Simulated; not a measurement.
# C2H8Se2Si at 8 levels of theory: results, times and hardware

C2H8Se2Si (SMILES C[Si](C)([SeH])[SeH]) has 13 atoms, and is taken here as neutral and with spin multiplicity 1. A run at the CCSD(T)/def2-TZVPP level (312 basis functions) took 8.5 s, on one NVIDIA H100 GPU and 2 threads of an AMD EPYC 7R13 (Zen 3). Every run below took under ten seconds.

Neighbour distances: Si–Se 2.29 Å, Si–C 1.86 Å, Se–H 1.47 Å, C–H 1.09 Å. Single points, computed with an electronic-structure code. Each run used one NVIDIA H100 GPU and 2 threads of an AMD EPYC 7R13 (Zen 3).

| Method | Basis | Energy (hartree) | Correlation energy (hartree) | HOMO–LUMO gap (eV) | Dipole (D) | Wall time | Notes |
| --- | --- | --- | --- | --- | --- | --- | --- |
| PBE-D4 | def2-TZVPP (312 functions) | −5172.78132 | – | 4.49 | 1.26 | 3.3 s | also forces |
| r²SCAN-D4 | def2-TZVPP (312 functions) | −5173.66613 | – | 5.01 | 1.30 | 3.5 s | also forces |
| B3LYP-D4 | def2-TZVPP (312 functions) | −5173.87771 | – | 5.98 | 1.28 | 5.0 s | also forces |
| PBE0-D4 | def2-TZVPP (312 functions) | −5172.98273 | – | 6.45 | – | 3.7 s |  |
| ωB97X-V | def2-TZVPP (312 functions) | −5173.25090 | – | 10.73 | – | 3.4 s |  |
| B2PLYP | def2-TZVPP (312 functions) | −5172.79838 | – | – | – | 4.3 s | 25 frozen orbitals |
| MP2 | def2-QZVPP (602 functions) | −5170.92454 | −1.67213 | – | – | 6.5 s | 25 frozen orbitals |
| CCSD(T) | def2-TZVPP (312 functions) | −5170.26701 | −1.12181 | – | – | 8.5 s | 25 frozen orbitals |

No ratio to PBE-D4/def2-TZVPP is drawn for the higher levels, because of different settings or a GPU on a shared host. A busy host probably lengthened the run of PBE0-D4/def2-TZVPP.

The CCSD(T)/def2-TZVPP run was launched with `dft run in.yaml --threads 2 --pin off --events-out ev --progress --plain --max-ram 22528MiB --backend cuda --devices 0, --max-vram 18GiB`.

Times are wall-clock times, each measured once on a host shared with other jobs, which makes it rough. Other jobs may have used the GPU too. The times of the program are those of a development build of December 2026. Unless noted, its times include a search for a lower state from other starts. Results belong to these settings; their convergence is not shown here.
